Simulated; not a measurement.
# What PBE and r²SCAN cost for RhO2

The system is a crystal of composition RhO2. A run at the r²SCAN level (3 atoms, 12×12×8 k mesh) finished in 28 s, on 2 threads of an Arm Neoverse V1. Every run below took under a minute.

Cell: 3 atoms, space group P-3m1, edges of 3.080, 3.080 and 5.091 Å, angles of 90°, 90° and 120°, 13.94 Å³ per atom. Single points with forces and stress, run with an electronic-structure code. Settings: a 12×12×8 k mesh. Hardware for each run: 2 threads of an Arm Neoverse V1.

| Method | Basis | Gap (eV) | Pressure (GPa) | Largest force (eV/Å) | Net moment (μB) | Wall time | Notes |
| --- | --- | --- | --- | --- | --- | --- | --- |
| PBE | PAW, 420 eV | none | −0.1 | 0.032 | – | 3.1 s | no spin polarisation |
| r²SCAN | PAW, 500 eV | none | −4.7 | 0.241 | 0.53 | 28 s | spin-polarised; also populations and fields on a grid |

No cost ratio is given, since the runs differ in settings.

The r²SCAN run was launched with `dft run input.yaml --threads 2 --pin off --max-ram 2662MiB --backend cpu --events-out ev --progress --plain --runs-dir out`.

Times are wall-clock times, each measured once on a host shared with other jobs, which makes it rough. The times of the program are those of a development build of December 2026. With spin, its times can include a search for a lower state. Results belong to these settings; their convergence is not shown here.
